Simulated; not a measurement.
Timings for SnSiH4O: PBE, CCSD(T) and more

SnSiH4O has 7 atoms, and is taken here as neutral and with spin multiplicity 1. A run at the CCSD(T)/def2-SVP level (78 basis functions) took 5.1 s, on 1 thread of an Arm Neoverse V1. Every run below took under a minute.

Neighbour distances: Sn–O 2.02 Å, Si–O 1.66 Å, Sn–H 1.80 Å, Si–H 1.49 to 1.50 Å. Single points, computed with an electronic-structure code. Settings: def2-SVP (78 functions); core potential. Hardware for each run: 1 thread of an Arm Neoverse V1.

Method     Energy (hartree)  Correlation energy (hartree)  Wall time  Notes
PBE        −581.05214        –                             1.5 s
SVWN5      −579.23065        –                             0.93 s
r²SCAN     −581.30663        –                             3.9 s
HF         −579.35532        –                             0.89 s
CAM-B3LYP  −581.25672        –                             2.7 s
PBE0-D4    −581.09430        –                             2.4 s
ωB97M-V    −581.18952        –                             12 s
B2PLYP     −580.82429        –                             3.6 s      10 frozen orbitals
MP2        −579.73656        −0.38124                      1.1 s      10 frozen orbitals
RPA@PBE    −579.97558        −0.66691                      4.2 s      10 frozen orbitals
CCSD(T)    −579.78615        −0.43083                      5.1 s      10 frozen orbitals

On like hardware and at like settings, ωB97M-V took about 8.0 times as long as PBE, B2PLYP about 2.4 times and MP2 about 0.75 times. A ratio under one can come from fewer iterations or a quieter host. No ratio to PBE is drawn for PBE0-D4, RPA@PBE or CCSD(T), since the runs differ in settings. MP2 gives 88 % of the correlation energy of CCSD(T).

The CCSD(T) run was launched with:
    dft run in.yaml --threads 1 --pin off --max-ram 3480MiB --events-out events.jsonl --progress --plain --runs-dir runs

Each time is the wall time of a single run on a host shared with other jobs, which makes it rough. The times of the program are those of a development build of December 2026. Unless noted, its times include a search for a lower state from other starts. Results belong to these settings; their convergence is not shown here.
